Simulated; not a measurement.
# Timings for Si62Te: PBE and r²SCAN

The system is a supercell of composition Si62Te. A relaxation of the atoms at the r²SCAN level (63 atoms, 2×2×2 shifted k mesh) needed 7.6 min, on 8 threads of an Intel Xeon Platinum 8488C (Sapphire Rapids).

Starting cell: 63 atoms, edges of 10.888 Å, angles of 90°, 20.49 Å³ per atom. Relaxation of the atoms, run with an electronic-structure code. Settings: plane waves to 500 eV with PAW; a 2×2×2 shifted k mesh; no spin polarisation. r²SCAN took 7.6 min on 8 threads of an Intel Xeon Platinum 8488C (Sapphire Rapids). Result: gap 0.04 eV.

Another structure of this composition, at the start: 63 atoms, edges of 10.939 Å, angles of 90°, 20.78 Å³ per atom. Relaxation of the atoms, run with an electronic-structure code. Settings: plane waves to 420 eV with PAW; a 2×2×2 shifted k mesh; no spin polarisation. PBE took 83 s on 8 threads of an Intel Xeon 6975P-C (Granite Rapids). Result: no gap.

The r²SCAN run was launched with `dft run input.yaml --threads 8 --pin off --max-ram 16384MiB --backend cpu --events-out ev --progress --plain --runs-dir out`.

Each time is the wall time of a single run on a shared host, where other jobs can slow it. The program was a development build of December 2026, and later builds may differ in speed. Gaps lie between the cell's highest filled and lowest empty level on the k mesh. The results hold for the settings shown, and need not be converged.
